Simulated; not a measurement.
What r²SCAN and PBE0 cost for Ga2N2H6Cl2

Ga2N2H6Cl2 has 12 atoms, and is taken here as neutral and with spin multiplicity 3, which need not be its ground state. A run at the PBE0/def2-SVPD level (218 basis functions) finished in 4.6 min, on 2 threads of an Arm Neoverse V1. Every run below took under five minutes.

Neighbour distances include: Ga–Ga 2.92 Å, Ga–Cl 2.18 Å, Ga–N 2.00 Å, Ga–H 1.56 Å. Single point, run with an electronic-structure code. Settings: def2-SVPD (218 functions); unrestricted. PBE0 took 4.6 min on 2 threads of an Arm Neoverse V1. Result: energy −4881.43310 hartree.

Another geometry was used too. Neighbour distances include: Ga–Ga 2.89 Å, Ga–Cl 2.06 Å, Ga–N 2.04 Å, Ga–H 1.54 Å. Single point, computed with an electronic-structure code. Settings: def2-SVP (158 functions); unrestricted; no search from other starts. r²SCAN-D4 took 25 s on 2 threads of an Arm Neoverse V1. Result: energy −4882.21473 hartree.

The PBE0/def2-SVPD run was launched with:
    dft run input.yaml --threads 2 --pin off --max-ram 6090MiB --events-out events.jsonl --progress --plain --runs-dir runs

Each time is the wall time of a single run on a host shared with other jobs, which makes it rough. The program was a development build of December 2026, and later builds may differ in speed. Unless noted, its times include a search for a lower state from other starts. The results hold for the settings shown, and need not be converged.
